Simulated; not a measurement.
# What PBE and HSE06 cost for BeSiAs2

The system is a crystal of composition BeSiAs2. A run at the HSE06 level (4 atoms, 6×6×2 k mesh) needed 20 s, on 4 threads of an Arm Neoverse V1. Every run below took under five minutes.

Cell: 4 atoms, space group P3m1, edges of 3.754, 3.754 and 6.228 Å, angles of 90°, 90° and 120°, 19.00 Å³ per atom. Single points with forces and stress, run with an electronic-structure code. Settings: no spin polarisation.
- PBE (plane waves to 420 eV with PAW; 12×12×4 mesh; also bands on a path): 6.5 s on 2 threads of an Arm Neoverse V2; gap 0.03 eV, pressure 1.6 GPa, largest force 0.270 eV/Å
- r²SCAN (plane waves to 500 eV with PAW; 6×6×4 mesh): 4.9 s on 2 threads of an Arm Neoverse V2; gap 0.35 eV, pressure 0.0 GPa, largest force 0.010 eV/Å
- HSE06 (plane waves to 420 eV with PAW; 6×6×2 mesh): 20 s on 4 threads of an Arm Neoverse V1; gap 0.77 eV, pressure −0.3 GPa, largest force 0.138 eV/Å

No ratio to PBE is drawn for r²SCAN or HSE06, since the runs differ in hardware or settings.

Starting cell: 8 atoms, space group P3m1, edges of 3.768, 3.768 and 12.341 Å, angles of 90°, 90° and 120°, 18.97 Å³ per atom. Relaxation of cell and atoms, run with an electronic-structure code. Further output: fields on a grid. Settings: plane waves to 500 eV with PAW; a 12×12×2 k mesh; no spin polarisation. r²SCAN+rVV10 took 1.8 min on 4 threads of an Arm Neoverse V1. Result: relaxed volume 19.11 Å³/atom, no gap.

The HSE06 run was launched with `dft run input.yaml --threads 4 --pin off --max-ram 3686MiB --backend cpu --events-out ev --progress --plain --runs-dir out`.

Times are wall-clock times, each measured once on a shared host, where other jobs can slow it. The program was a development build of December 2026, and later builds may differ in speed. Gaps are read on the k mesh, which can miss the band edges. The results hold for the settings shown, and need not be converged.
